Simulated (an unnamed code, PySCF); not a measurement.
# The cost of calculations on C2H5O

C2H5O has 8 atoms, and is taken here with a charge of −1 and with spin multiplicity 3, which need not be its ground state. A run at the PBE0-D3(BJ)/def2-TZVPP level (163 basis functions) finished in 6.0 s in PySCF, on 1 thread of an Arm Neoverse V1.

Neighbour distances: C–O 1.36 Å, C–C 1.48 Å, O–H 0.96 Å, C–H 1.09 to 1.11 Å. Single point, run with PySCF 2.14.0 (with in-house routines). Settings: def2-TZVPP (163 functions); unrestricted; density fitting. PBE0-D3(BJ) took 6.0 s on 1 thread of an Arm Neoverse V1. Result: energy −154.18000 hartree.

The highest filled level lies above zero in at least one run, where the extra charge is then held only by the finite basis.

Another geometry was used too. Neighbour distances: C–O 1.54 Å, C–C 1.54 Å, O–H 0.96 Å, C–H 1.10 to 1.13 Å. Single point, computed with the unnamed code. Settings: def2-SVPD (103 functions); unrestricted; no search from other starts; r²SCAN-D4. Result: energy −154.08865 hartree.

The r²SCAN-D4/def2-SVPD run was launched with `dft run input.yaml --threads 2 --pin off --max-ram 4350MiB --events-out events.jsonl --progress --plain --runs-dir runs`.

Times are wall-clock times, each measured once on a shared host, where other jobs can slow it. Results belong to these settings; their convergence is not shown here.
